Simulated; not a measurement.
# The cost of calculations on BeF2

The system is a crystal of composition BeF2. A relaxation of cell and atoms at the r²SCAN+rVV10 level (6 atoms, 12×12×2 k mesh) finished in 97 s, on 2 threads of an AMD EPYC (Zen 3). Every run below took under five minutes.

Starting cell: 6 atoms, space group P6_3mc, edges of 2.581, 2.581 and 10.320 Å, angles of 90°, 90° and 120°, 9.92 Å³ per atom. Relaxation of cell and atoms, computed with an electronic-structure code. Settings: plane waves to 500 eV with PAW; a 12×12×2 k mesh; no spin polarisation. r²SCAN+rVV10 took 97 s on 2 threads of an AMD EPYC (Zen 3). Result: relaxed volume 8.32 Å³/atom, gap 10.42 eV.

Starting cell: 6 atoms, space group P6_3mc, edges of 2.820, 2.820 and 9.466 Å, angles of 90°, 90° and 120°, 10.86 Å³ per atom. Relaxation of cell and atoms, run with an electronic-structure code. Further output: fields on a grid. Settings: plane waves to 420 eV with PAW; a 9×9×2 k mesh; no spin polarisation. PBEsol took 98 s on 2 threads of an AMD EPYC (Zen 3). Result: relaxed volume 9.92 Å³/atom, gap 9.23 eV.

The r²SCAN+rVV10 run was launched with `dft run input.yaml --threads 2 --pin off --max-ram 2211MiB --backend cpu --events-out ev --progress --plain --runs-dir out`.

Each time is the wall time of a single run on a shared host, where other jobs can slow it. The times of the program are those of a development build of December 2026. Gaps are read on the k mesh, which can miss the band edges. Results belong to these settings; their convergence is not shown here.
